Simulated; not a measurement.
# Timings for C3H6Na2O: PBE, PBE0 and more

C3H6Na2O has 12 atoms, and is taken here as neutral and with spin multiplicity 1. A run at the PBE0-D4/def2-SVP level (116 basis functions) took 2.5 s, on 4 threads of an Arm Neoverse N1. Every run below took under a minute.

Neighbour distances include: Na–Na 3.16 Å, Na–O 2.32 Å, C–O 1.21 Å, C–C 1.50 Å. Single points, computed with an electronic-structure code. Hardware for each run: 4 threads of an Arm Neoverse N1.

| Method | Basis | Energy (hartree) | Wall time | Notes |
| --- | --- | --- | --- | --- |
| LDA | def2-TZVPP | −514.48212 | 4.6 s |  |
| PBE-D4 | def2-TZVPP | −517.36091 | 7.4 s |  |
| r²SCAN-D4 | def2-TZVPP | −517.65002 | 14 s |  |
| B3LYP-D4 | def2-TZVPP | −517.87596 | 9.9 s |  |
| PBE0-D4 | def2-SVP (116 functions) | −517.06862 | 2.5 s |  |
| ωB97M-V | def2-TZVPP | −517.70317 | 23 s |  |
| B2PLYP | def2-TZVPP | −517.52629 | 24 s | 6 frozen orbitals |

On like hardware and at like settings, r²SCAN-D4/def2-TZVPP took about 1.9 times as long as PBE-D4/def2-TZVPP, ωB97M-V/def2-TZVPP about 3.1 times and B2PLYP/def2-TZVPP about 3.2 times. No ratio to PBE-D4/def2-TZVPP is drawn for PBE0-D4/def2-SVP, since the runs differ in settings.

The PBE0-D4/def2-SVP run was launched with `dft run input.yaml --threads 4 --pin off --max-ram 10240MiB --backend cpu --events-out ev --progress --plain --runs-dir out`.

Each time is the wall time of a single run on a host shared with other jobs, which makes it rough. The program was a development build of December 2026, and later builds may differ in speed. Unless noted, its times include a search for a lower state from other starts. The results hold for the settings shown, and need not be converged.
